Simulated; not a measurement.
# How long does PBE0 take for C18H14OS2?

C18H14OS2 has 35 atoms, and is taken here with a charge of −1 and with spin multiplicity 2. A run at the PBE0-D4/def2-TZVP level (747 basis functions) needed 28 s, on one NVIDIA H100 GPU and 2 threads of an AMD EPYC 7R13 (Zen 3).

Neighbour distances include: S–O 1.97 Å, C–S 1.77 to 1.97 Å, C–C 1.40 to 1.41 Å, O–H 0.98 Å. Single points, run with an electronic-structure code. Settings: def2-TZVP (747 functions); unrestricted; no search from other starts; density fitting. Hardware for each run: one NVIDIA H100 GPU and 2 threads of an AMD EPYC 7R13 (Zen 3).
- PBE-D4 (started from an earlier run): 27 s; energy −1564.93427 hartree
- revPBE-D4 (started from an earlier run): 22 s; energy −1565.98942 hartree
- PBE0-D4: 28 s; energy −1565.02200 hartree

No ratio to PBE-D4 is drawn for PBE0-D4, since the runs differ in settings. The highest filled level lies above zero in at least one run, where the extra charge is then held only by the finite basis. A busy host probably lengthened the run of revPBE-D4.

The PBE0-D4 run was launched with `dft run in.yaml --threads 2 --pin off --events-out ev --progress --plain --max-ram 32768MiB --backend cuda --devices 0, --max-vram 18GiB`.

Times are wall-clock times, each measured once on a host shared with other jobs, which makes it rough. Other jobs may have used the GPU too. The times of the program are those of a development build of December 2026. The results hold for the settings shown, and need not be converged.
